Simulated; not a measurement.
# SiH2O2F2 at 11 levels of theory: results, times and hardware

SiH2O2F2 has 7 atoms, and is taken here with a charge of +1 and with spin multiplicity 2. A run at the CCSD(T)/def2-SVP level (84 basis functions) finished in 52 s, on 1 thread of an Intel Xeon Platinum 8259CL (Cascade Lake).

Neighbour distances: Si–F 1.56 to 1.57 Å, Si–O 1.68 Å, O–H 0.98 Å. Single points, computed with an electronic-structure code. Settings: def2-SVP (84 functions); unrestricted. Each run used 1 thread of an Intel Xeon Platinum 8259CL (Cascade Lake).

| Method | Energy (hartree) | Correlation energy (hartree) | Wall time | Notes |
| --- | --- | --- | --- | --- |
| PBE | −639.77261 | – | 6.6 s |  |
| SVWN5 | −636.78102 | – | 3.3 s |  |
| r²SCAN | −640.08387 | – | 9.0 s |  |
| HF | −638.13506 | – | 11 s |  |
| B3LYP | −640.27106 | – | 7.2 s |  |
| PBE0-D4 | −639.78800 | – | 9.0 s |  |
| ωB97M-V | −640.14188 | – | 29 s |  |
| B2PLYP | −639.85849 | – | 9.9 s | 9 frozen orbitals |
| MP2 | −638.93363 | −0.79856 | 11 s | 9 frozen orbitals |
| RPA@PBE | −639.30933 | −1.23993 | 10 s | 9 frozen orbitals |
| CCSD(T) | −638.98349 | −0.84842 | 52 s | 9 frozen orbitals |

No ratio to PBE is drawn for the higher levels, because of different settings or searches for a lower state. MP2 gives 94 % of the correlation energy of CCSD(T). The T1 diagnostic reaches 0.055, so coupled cluster is less dependable here than usual.

The CCSD(T) run was launched with `dft run in.yaml --threads 1 --pin off --max-ram 3480MiB --events-out events.jsonl --progress --plain --runs-dir runs`.

Times are wall-clock times, each measured once on a host shared with other jobs, which makes it rough. The program was a development build of December 2026, and later builds may differ in speed. Unless noted, its times include a search for a lower state from other starts. The results hold for the settings shown, and need not be converged.
